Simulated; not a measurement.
# NaSi2P3 at 2 levels of theory: results, times and hardware

The system is a crystal of composition NaSi2P3. A run at the r²SCAN level (6 atoms, 12×12×12 k mesh) took 54 s, on 1 thread of an Intel Xeon 6975P-C (Granite Rapids). Every run below took under five minutes.

Cell: 6 atoms, space group I-4m2, edges of 10.012 Å, angles of 158.9°, 158.9° and 30°, 21.62 Å³ per atom. Single points with forces and stress, computed with an electronic-structure code. Settings: a 12×12×12 k mesh; no spin polarisation. Hardware for each run: 1 thread of an Intel Xeon 6975P-C (Granite Rapids).
- PBE (plane waves to 420 eV with PAW; also bands on a path, DOS, Bader charges, populations and fields on a grid): 2.7 min; no gap, pressure 0.0 GPa, largest force 0.004 eV/Å
- r²SCAN (plane waves to 500 eV with PAW): 54 s; no gap, pressure −1.3 GPa, largest force 0.189 eV/Å

No ratio is drawn from the two times, since the runs differ in settings.

The r²SCAN run was launched with `dft run input.yaml --threads 1 --pin off --max-ram 2560MiB --backend cpu --events-out ev --progress --plain --runs-dir out`.

Times are wall-clock times, each measured once on a host shared with other jobs, which makes it rough. The times of the program are those of a development build of December 2026. Results belong to these settings; their convergence is not shown here.
